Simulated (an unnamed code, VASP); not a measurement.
# GaB3Sb4: results and run times by method

The system is a crystal of composition GaB3Sb4. A run at the HSE06 level (8 atoms, 4×2×4 k mesh) needed 2.4 min in the unnamed code, on 4 threads of an Arm Neoverse V2.

Cell: 8 atoms, space group Pmm2, edges of 3.847, 7.756 and 5.485 Å, angles of 90°, 20.46 Å³ per atom. Single points with forces, stress and bands on a path, computed with the unnamed code. Settings: no spin polarisation. Hardware for each run: 4 threads of an Arm Neoverse V2.
- PBE (plane waves to 420 eV with PAW; 6×4×6 mesh): 27 s; no gap, pressure 1.5 GPa, largest force 0.252 eV/Å
- r²SCAN (plane waves to 500 eV with PAW; 6×4×6 mesh): 26 s; gap 0.15 eV, pressure 0.0 GPa, largest force 0.004 eV/Å
- HSE06 (plane waves to 420 eV with PAW; 4×2×4 mesh; also fields on a grid): 2.4 min; gap 0.49 eV, pressure −0.8 GPa, largest force 0.143 eV/Å

No ratio to PBE is drawn for r²SCAN or HSE06, since the runs differ in settings.

Starting cell: 8 atoms, space group Pmm2, edges of 3.861, 7.804 and 5.525 Å, angles of 90°, 20.81 Å³ per atom. Relaxation of cell and atoms, computed with VASP 6.6.1. Settings: plane waves to 550 eV with PAW (B, Ga_d, Sb); a 6×4×4 k mesh; no spin polarisation; r²SCAN. Result: relaxed volume 20.53 Å³/atom, gap 0.15 eV.

r²SCAN includes a first relaxation with PBE.

The HSE06 run was launched with `dft run input.yaml --threads 4 --pin off --max-ram 6451MiB --backend cpu --events-out ev --progress --plain --runs-dir out`.

Times are wall-clock times, each measured once on a shared host, where other jobs can slow it. The times of the unnamed code are those of a development build of December 2026. Gaps are read on the k mesh, which can miss the band edges. Results belong to these settings; their convergence is not shown here.
